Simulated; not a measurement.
AlSiH4S at 6 levels of theory: results, times and hardware

AlSiH4S has 7 atoms, and is taken here with a charge of −1 and with spin multiplicity 1. A run at the CCSD(T)/def2-TZVPPD level (215 basis functions) took 38 s, on 2 threads of an AMD EPYC 7R13 (Zen 3). Every run below took under a minute.

Neighbour distances include: Si–S 2.43 Å, Al–S 2.41 Å, Al–Si 2.28 Å, S–H 1.36 Å. No bond of normal length joins AlSiH2S and H2, which come within 2.93 Å. Single points, run with an electronic-structure code. Settings: def2-TZVPPD (215 functions). Hardware for each run: 2 threads of an AMD EPYC 7R13 (Zen 3).

Method     Energy (hartree)  Correlation energy (hartree)  HOMO–LUMO gap (eV)  Wall time  Notes
PBE-D4     −932.08378        –                             –                   2.0 s
r²SCAN-D4  −932.45083        –                             –                   3.8 s
B3LYP-D4   −932.60759        –                             –                   3.1 s
PBE0-D4    −932.15912        –                             3.08                3.3 s
ωB97M-V    −932.45430        –                             –                   9.0 s
CCSD(T)    −931.17231        −0.49425                      –                   38 s       15 frozen orbitals

At the same numerical settings on the same kind of machine, r²SCAN-D4 took about 1.9 times as long as PBE-D4, ωB97M-V about 4.5 times and CCSD(T) about 19 times. The highest filled level lies above zero in at least one run, where the extra charge is then held only by the finite basis.

The CCSD(T) run was launched with:
    dft run in.yaml --threads 2 --pin off --events-out ev --progress --plain --max-ram 4352MiB

Times are wall-clock times, each measured once on a host shared with other jobs, which makes it rough. The times of the program are those of a development build of December 2026. Unless noted, its times include a search for a lower state from other starts. Results belong to these settings; their convergence is not shown here.
